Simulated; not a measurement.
# The cost of calculations on C5H10Si

C5H10Si (SMILES C#CC[SiH2]CC) has 16 atoms, and is taken here as neutral and with spin multiplicity 1. A run at the r²SCAN-D4/def2-SVP level (138 basis functions) finished in 5.4 s, on 2 threads of an Arm Neoverse N1.

Neighbour distances: Si–C 1.90 to 1.92 Å, C–C 1.20 to 1.53 Å, Si–H 1.47 Å, C–H 1.05 to 1.09 Å. Single points, computed with an electronic-structure code. Hardware for each run: 2 threads of an Arm Neoverse N1.

| Method | Basis | Energy (hartree) | HOMO–LUMO gap (eV) | Wall time | Notes |
| --- | --- | --- | --- | --- | --- |
| r²SCAN-D4 | def2-SVP (138 functions) | −485.58912 | 6.84 | 5.4 s | no search from other starts |
| HF | STO-3G (44 functions) | −478.39866 | – | 0.42 s |  |

No ratio is drawn from the two times, since the runs differ in settings.

The r²SCAN-D4/def2-SVP run was launched with `dft run input.yaml --threads 2 --pin off --max-ram 5220MiB --events-out events.jsonl --progress --plain --runs-dir runs`.

Times are wall-clock times, each measured once on a host shared with other jobs, which makes it rough. The times of the program are those of a development build of December 2026. Unless noted, its times include a search for a lower state from other starts. The results hold for the settings shown, and need not be converged.
